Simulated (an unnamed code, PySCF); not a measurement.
# The cost of calculations on C3H3FN2

C3H3FN2 (SMILES Fc1cn[nH]c1) has 9 atoms, and is taken here as neutral and with spin multiplicity 1. A run at the CCSD(T)/def2-SVP level (99 basis functions) needed 11 s in the unnamed code, on 2 threads of an Arm Neoverse V2.

Neighbour distances include: C–F 1.34 Å, N–N 1.33 Å, C–N 1.32 to 1.35 Å, C–C 1.38 to 1.40 Å. TDDFT calculations with polarisability, run with PySCF 2.14.0 (with in-house routines). Settings: density fitting. Hardware for each run: 1 thread of an Arm Neoverse V1.
- PBE (def2-TZVPP, 228 functions; 1 singlet and 2 triplets; continuum solvent, acetonitrile): lowest singlet excitation 6.15 eV, HOMO–LUMO gap 5.27 eV
- PBE0 (def2-SVPD, 147 functions; 6 singlets and 2 triplets): lowest singlet excitation 6.56 eV, HOMO–LUMO gap 7.38 eV

Another geometry was used too. Neighbour distances include: C–F 1.33 Å, N–N 1.34 Å, C–N 1.33 to 1.36 Å, C–C 1.38 to 1.41 Å. Single points, run with the unnamed code. Hardware for each run: 2 threads of an Arm Neoverse V2.
- MP2 (def2-TZVPP, 228 functions; 6 frozen orbitals): 6.3 s; energy −324.88667 hartree, correlation energy −1.12305 hartree
- CCSD(T) (def2-SVP, 99 functions; 6 frozen orbitals): 11 s; energy −324.33918 hartree, correlation energy −0.95575 hartree

No ratio is drawn from the two times, since the runs differ in settings.

Neighbour distances include: C–F 1.34 Å, N–N 1.33 Å, C–N 1.32 to 1.35 Å, C–C 1.38 to 1.40 Å. Single point, run with the unnamed code. Settings: def2-SVP (99 functions); no search from other starts. r²SCAN-D4 took 1.7 s on 2 threads of an Arm Neoverse V2. Result: energy −325.02010 hartree, HOMO–LUMO gap 5.68 eV.

The CCSD(T)/def2-SVP run was launched with `dft run input.yaml --threads 2 --pin off --max-ram 5220MiB --events-out events.jsonl --progress --plain --runs-dir runs`.

Times are wall-clock times, each measured once on a host shared with other jobs, which makes it rough. The times of the unnamed code are those of a development build of December 2026. Unless noted, its times include a search for a lower state from other starts. The results hold for the settings shown, and need not be converged.
